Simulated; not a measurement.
# What PBE and CCSD(T) cost for CH4OTe

CH4OTe has 7 atoms, and is taken here as neutral and with spin multiplicity 1. A run at the CCSD(T)/def2-TZVPP level (168 basis functions) finished in 77 s, on 2 threads of an Arm Neoverse V1. Every run below took under five minutes.

Neighbour distances: Te–O 1.97 Å, C–Te 2.13 Å, O–H 0.96 Å, C–H 1.09 Å. Single points, computed with an electronic-structure code. Settings: def2-TZVPP (168 functions); core potential. Each run used 2 threads of an Arm Neoverse V1.
- PBE-D4: 2.0 s; energy −383.66369 hartree
- r²SCAN-D4: 4.3 s; energy −383.84310 hartree
- B3LYP-D4: 2.7 s; energy −383.90274 hartree
- PBE0-D4: 2.7 s; energy −383.68346 hartree, HOMO–LUMO gap 4.58 eV
- ωB97M-V: 10 s; energy −383.72169 hartree
- CCSD(T) (6 frozen orbitals): 77 s; energy −383.00463 hartree, correlation energy −0.91118 hartree

On like hardware and at like settings, r²SCAN-D4 took about 2.2 times as long as PBE-D4, ωB97M-V about 5.1 times and CCSD(T) about 39 times.

The CCSD(T) run was launched with `dft run in.yaml --threads 2 --pin off --events-out ev --progress --plain --max-ram 4352MiB`.

Times are wall-clock times, each measured once on a host shared with other jobs, which makes it rough. The program was a development build of December 2026, and later builds may differ in speed. Unless noted, its times include a search for a lower state from other starts. Results belong to these settings; their convergence is not shown here.
